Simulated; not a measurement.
# Li5BiS4: results and run times by method

The system is a crystal of composition Li5BiS4. A run at the r²SCAN level (20 atoms, 4×3×5 k mesh) finished in 59 s, on 1 thread of an Intel Xeon 6975P-C (Granite Rapids).

Cell: 20 atoms, space group Pmmn, edges of 7.842, 9.227 and 5.781 Å, angles of 90°, 20.91 Å³ per atom. Single points with forces, stress, populations and field gradients, computed with an electronic-structure code. Settings: a 4×3×5 k mesh; no spin polarisation. Each run used 1 thread of an Intel Xeon 6975P-C (Granite Rapids).
- PBE (plane waves to 420 eV with PAW): 28 s; gap 1.62 eV, pressure −0.1 GPa, largest force 0.019 eV/Å
- r²SCAN (plane waves to 500 eV with PAW; also fields on a grid): 59 s; gap 1.87 eV, pressure −0.7 GPa, largest force 0.164 eV/Å

No cost ratio is given, since the runs differ in settings.

The r²SCAN run was launched with `dft run input.yaml --threads 1 --pin off --max-ram 2560MiB --backend cpu --events-out ev --progress --plain --runs-dir out`.

Each time is the wall time of a single run on a host shared with other jobs, which makes it rough. The times of the program are those of a development build of December 2026. Gaps are read on the k mesh, which can miss the band edges. Results belong to these settings; their convergence is not shown here.
